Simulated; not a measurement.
# The cost of calculations on Mg8Al16O31Br

The system is a supercell of composition Mg8Al16O31Br with a charge of +1 per cell. A run at the HSE06 level (56 atoms, 1×1×1 shifted k mesh) needed 25 s, on one NVIDIA H100 GPU and 2 threads of an AMD EPYC 7R13 (Zen 3). Every run below took under a minute.

Cell: 56 atoms, edges of 8.106 Å, angles of 90°, 9.51 Å³ per atom. Single points with forces, populations and analysis of states, run with an electronic-structure code. Settings: a 1×1×1 shifted k mesh; no spin polarisation; symmetry off. Hardware for each run: one NVIDIA H100 GPU and 2 threads of an AMD EPYC 7R13 (Zen 3).
- r²SCAN (plane waves to 500 eV with PAW): 10 s; gap 6.82 eV, largest force 0.202 eV/Å
- HSE06 (plane waves to 420 eV with PAW; also fields on a grid): 25 s; gap 7.74 eV, largest force 0.223 eV/Å

No ratio is drawn from the two times, since the runs differ in settings.

The HSE06 run was launched with `dft run in.yaml --threads 2 --pin off --max-ram 20900MiB --runs-dir r --events-out ev --progress --plain --backend cuda --devices 0, --max-vram 18GiB`.

Times are wall-clock times, each measured once on a host shared with other jobs, which makes it rough. Other jobs may have used the GPU too. The times of the program are those of a development build of December 2026. Gaps lie between the cell's highest filled and lowest empty level on the k mesh. The 1×1×1 mesh is coarse, and a denser one would cost more. The results hold for the settings shown, and need not be converged.
